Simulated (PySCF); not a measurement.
# What KT2 and PBE0 cost for C5H7B2F2N

C5H7B2F2N (SMILES FB(F)[BH2-][n+]1ccccc1) has 17 atoms, and is taken here as neutral and with spin multiplicity 1. An NMR calculation at the PBE0/pcSseg-1 level (205 basis functions) took 68 s in PySCF, on 1 thread of an Arm Neoverse N1. Every run below took under five minutes.

Neighbour distances include: B–F 1.33 to 1.34 Å, C–N 1.34 Å, B–N 1.59 Å, C–C 1.39 Å. NMR calculations, run with PySCF 2.14.0 (with in-house routines). Settings: pcSseg-1 (205 functions); density fitting. Each one ran with 1 thread of an Arm Neoverse N1.

| Method | Mean C shielding (ppm) | Mean H shielding (ppm) | HOMO–LUMO gap (eV) | Wall time | Notes |
| --- | --- | --- | --- | --- | --- |
| KT2 | 52.5 | 24.82 | 3.08 | 86 s |  |
| PBE0 | 40.4 | 24.57 | 5.71 | 68 s | continuum solvent, methanol |

No ratio is drawn from the two times, since the runs differ in settings.

Each time is the wall time of a single run on a shared host, where other jobs can slow it. Results belong to these settings; their convergence is not shown here.
